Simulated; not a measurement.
What PBE and CCSD(T) cost for H2OF

H2OF has 4 atoms, and is taken here as neutral and with spin multiplicity 2. A run at the CCSD(T)/def2-TZVPP level (90 basis functions) finished in 7.0 s, on 2 threads of an Arm Neoverse V1. Every run below took under ten seconds.

Neighbour distances: F–H 0.93 Å, O–H 0.98 Å. No bond of normal length joins HF and HO, which come within 1.77 Å. Single points, run with an electronic-structure code. Settings: unrestricted. Each one ran with 2 threads of an Arm Neoverse V1.

Method     Basis                       Energy (hartree)  Correlation energy (hartree)  Wall time  Notes
BLYP-D4    def2-TZVPP (90 functions)   −176.24959        –                             2.3 s
PBE-D4     def2-TZVPP (90 functions)   −176.08927        –                             2.1 s
B97M-V     def2-TZVPP (90 functions)   −176.20327        –                             5.5 s
r²SCAN-D4  def2-TZVPP (90 functions)   −176.18852        –                             3.1 s
B3LYP-D4   def2-TZVPP (90 functions)   −176.27369        –                             1.9 s
PBE0-D4    def2-TZVPP (90 functions)   −176.09243        –                             1.8 s
ωB97M-V    def2-TZVPP (90 functions)   −176.21297        –                             6.0 s
B2PLYP     def2-TZVPP (90 functions)   −176.16669        –                             2.4 s      2 frozen orbitals
MP2        def2-QZVPP (174 functions)  −176.02085        −0.51691                      5.0 s      2 frozen orbitals
RPA@PBE    def2-TZVPP (90 functions)   −176.21619        −0.74617                      3.5 s      2 frozen orbitals
CCSD(T)    def2-TZVPP (90 functions)   −175.99551        −0.49982                      7.0 s      2 frozen orbitals

No ratio to PBE-D4/def2-TZVPP is drawn for the higher levels, because of different settings or searches for a lower state.

The CCSD(T)/def2-TZVPP run was launched with:
    dft run in.yaml --threads 2 --pin off --events-out ev --progress --plain --max-ram 4352MiB

Each time is the wall time of a single run on a host shared with other jobs, which makes it rough. The times of the program are those of a development build of December 2026. Unless noted, its times include a search for a lower state from other starts. Results belong to these settings; their convergence is not shown here.
